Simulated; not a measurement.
# How long does CCSD(T) take for C2H4BO?

C2H4BO has 8 atoms, and is taken here with a charge of −1 and with spin multiplicity 1. A run at the CCSD(T)/def2-TZVPPD level (219 basis functions) finished in 97 s, on 2 threads of an Arm Neoverse V1. Every run below took under five minutes.

Neighbour distances include: C–O 1.14 Å, B–C 1.32 Å, C–H 1.07 Å, B–H 1.18 Å. No bond of normal length joins CH2B, CO and H2, which come within 2.68 Å. Single points, computed with an electronic-structure code. Settings: def2-TZVPPD (219 functions). Each run used 2 threads of an Arm Neoverse V1.

| Method | Energy (hartree) | Correlation energy (hartree) | HOMO–LUMO gap (eV) | Wall time | Notes |
| --- | --- | --- | --- | --- | --- |
| PBE-D4 | −178.43245 | – | – | 2.2 s |  |
| r²SCAN-D4 | −178.54866 | – | – | 4.5 s |  |
| B3LYP-D4 | −178.68092 | – | – | 3.3 s |  |
| PBE0-D4 | −178.43299 | – | 4.10 | 3.1 s |  |
| ωB97M-V | −178.58566 | – | – | 9.5 s |  |
| CCSD(T) | −178.29246 | −0.73586 | – | 97 s | 4 frozen orbitals |

With matching settings and hardware, r²SCAN-D4 took about 2.1 times as long as PBE-D4, ωB97M-V about 4.4 times and CCSD(T) about 45 times.

The CCSD(T) run was launched with `dft run in.yaml --threads 2 --pin off --events-out ev --progress --plain --max-ram 4352MiB`.

Times are wall-clock times, each measured once on a host shared with other jobs, which makes it rough. The times of the program are those of a development build of December 2026. Unless noted, its times include a search for a lower state from other starts. The results hold for the settings shown, and need not be converged.
